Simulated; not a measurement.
# The cost of calculations on LiSi2NH7

LiSi2NH7 (SMILES [Li+].[SiH3]N[SiH3]) has 11 atoms, and is taken here with a charge of +1 and with spin multiplicity 1. A run at the CCSD(T)/def2-TZVPPD level (274 basis functions) took 36 s, on 4 threads of an Intel Xeon 6975P-C (Granite Rapids).

Neighbour distances: Si–N 1.78 to 1.79 Å, Si–H 1.47 to 1.51 Å, N–H 1.02 Å. No bond of normal length joins Li and Si2NH7, which come within 3.43 Å. Single points, run with an electronic-structure code. Settings: def2-TZVPPD (274 functions). Each run used 4 threads of an Intel Xeon 6975P-C (Granite Rapids).

| Method | Energy (hartree) | Correlation energy (hartree) | HOMO–LUMO gap (eV) | Wall time | Notes |
| --- | --- | --- | --- | --- | --- |
| PBE-D4 | −644.91020 | – | – | 1.4 s |  |
| r²SCAN-D4 | −645.22547 | – | – | 2.4 s |  |
| B3LYP-D4 | −645.38470 | – | – | 2.4 s |  |
| PBE0-D4 | −644.98350 | – | 4.66 | 2.0 s |  |
| ωB97M-V | −645.22504 | – | – | 5.5 s |  |
| CCSD(T) | −644.30197 | −0.57831 | – | 36 s | 11 frozen orbitals |

On like hardware and at like settings, r²SCAN-D4 took about 1.7 times as long as PBE-D4, ωB97M-V about 4.1 times and CCSD(T) about 26 times.

The CCSD(T) run was launched with `dft run in.yaml --threads 4 --pin off --events-out ev --progress --plain --max-ram 9574MiB`.

Each time is the wall time of a single run on a shared host, where other jobs can slow it. The program was a development build of December 2026, and later builds may differ in speed. Unless noted, its times include a search for a lower state from other starts. Results belong to these settings; their convergence is not shown here.
